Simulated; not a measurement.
# CH3BrSiZn at 2 levels of theory: results, times and hardware

CH3BrSiZn has 7 atoms, and is taken here as neutral and with spin multiplicity 1. A run at the r²SCAN-D4/def2-SVP level (110 basis functions) needed 2.8 s, on 2 threads of an Arm Neoverse V2. Every run below took under ten seconds.

Neighbour distances include: Zn–Br 3.00 Å, Zn–Si 2.39 Å, C–Br 1.95 Å, Si–C 1.78 Å. No bond of normal length joins CHBrSiZn, H and H, which come within 0.83 Å. Single points, run with an electronic-structure code. Each run used 2 threads of an Arm Neoverse V2.

| Method | Basis | Energy (hartree) | Wall time | Notes |
| --- | --- | --- | --- | --- |
| r²SCAN-D4 | def2-SVP (110 functions) | −4682.06856 | 2.8 s | no search from other starts |
| HF | STO-3G (53 functions) | −4626.49349 | 2.7 s |  |

No ratio is drawn from the two times, since the runs differ in settings.

The r²SCAN-D4/def2-SVP run was launched with `dft run input.yaml --threads 2 --pin off --max-ram 4350MiB --events-out events.jsonl --progress --plain --runs-dir runs`.

Times are wall-clock times, each measured once on a host shared with other jobs, which makes it rough. The program was a development build of December 2026, and later builds may differ in speed. Unless noted, its times include a search for a lower state from other starts. The results hold for the settings shown, and need not be converged.
